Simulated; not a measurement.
# What HF and r²SCAN cost for C2H8BNNa

C2H8BNNa has 13 atoms, and is taken here with a charge of +1 and with spin multiplicity 1. A run at the r²SCAN-D4/def2-SVP level (111 basis functions) took 2.1 s, on 2 threads of an Arm Neoverse V1. Every run below took under ten seconds.

Neighbour distances include: Na–C 2.87 Å, Na–B 2.90 Å, C–C 1.53 Å, B–N 1.37 Å. Single points, computed with an electronic-structure code. Each run used 2 threads of an Arm Neoverse V1.
- r²SCAN-D4 (def2-SVP, 111 functions; no search from other starts): 2.1 s; energy −322.48015 hartree
- HF (STO-3G, 37 functions): 0.16 s; energy −317.44385 hartree

No cost ratio is given, since the runs differ in settings.

The r²SCAN-D4/def2-SVP run was launched with `dft run input.yaml --threads 2 --pin off --max-ram 4350MiB --events-out events.jsonl --progress --plain --runs-dir runs`.

Each time is the wall time of a single run on a shared host, where other jobs can slow it. The times of the program are those of a development build of December 2026. Unless noted, its times include a search for a lower state from other starts. The results hold for the settings shown, and need not be converged.
